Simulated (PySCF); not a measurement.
What CAM-B3LYP and PBE0 cost for C5H10BNO

C5H10BNO (SMILES [BH3-][NH2+]Cc1ccco1) has 18 atoms, and is taken here as neutral and with spin multiplicity 1. An NMR calculation at the PBE0/pcSseg-1 level (186 basis functions) needed 20 s in PySCF, on 1 thread of an Arm Neoverse V2. Every run below took under a minute.

Neighbour distances include: C–O 1.35 to 1.36 Å, C–N 1.47 Å, B–N 1.63 Å, C–C 1.36 to 1.48 Å. NMR calculations, run with PySCF 2.14.0 (with in-house routines). Settings: pcSseg-1 (186 functions); density fitting. Each run used 1 thread of an Arm Neoverse V2.

Method     Mean C shielding (ppm)  Mean H shielding (ppm)  HOMO–LUMO gap (eV)  Wall time  Notes
CAM-B3LYP  63.1                    27.39                   9.12                30 s
PBE0       67.9                    27.22                   6.73                20 s       continuum solvent, dimethylsulfoxide

No cost ratio is given, since the runs differ in settings.

Times are wall-clock times, each measured once on a host shared with other jobs, which makes it rough. The results hold for the settings shown, and need not be converged.
